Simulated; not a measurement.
How long does B3LYP take for C3HO?

C3HO has 5 atoms, and is taken here as neutral and with spin multiplicity 2. A run at the B3LYP-D4/def2-TZVPP level (138 basis functions) needed 3.7 s, on 2 threads of an Arm Neoverse V2. Every run below took under a minute.

Neighbour distances: C–O 1.26 to 1.27 Å, C–C 1.27 Å, C–H 1.11 Å. Single points, run with an electronic-structure code. Settings: def2-TZVPP (138 functions); unrestricted. Hardware for each run: 2 threads of an Arm Neoverse V2.

Method     Energy (hartree)  Wall time
PBE-D4     −189.67639        9.0 s
r²SCAN-D4  −189.78134        17 s
B3LYP-D4   −189.89235        3.7 s
PBE0-D4    −189.65689        5.5 s
ωB97M-V    −189.81478        18 s

No ratio to PBE-D4 is drawn for the higher levels, because of searches for a lower state.

The B3LYP-D4 run was launched with:
    dft run in.yaml --threads 2 --pin off --events-out ev --progress --plain --max-ram 4352MiB

Each time is the wall time of a single run on a shared host, where other jobs can slow it. The times of the program are those of a development build of December 2026. Unless noted, its times include a search for a lower state from other starts. Results belong to these settings; their convergence is not shown here.
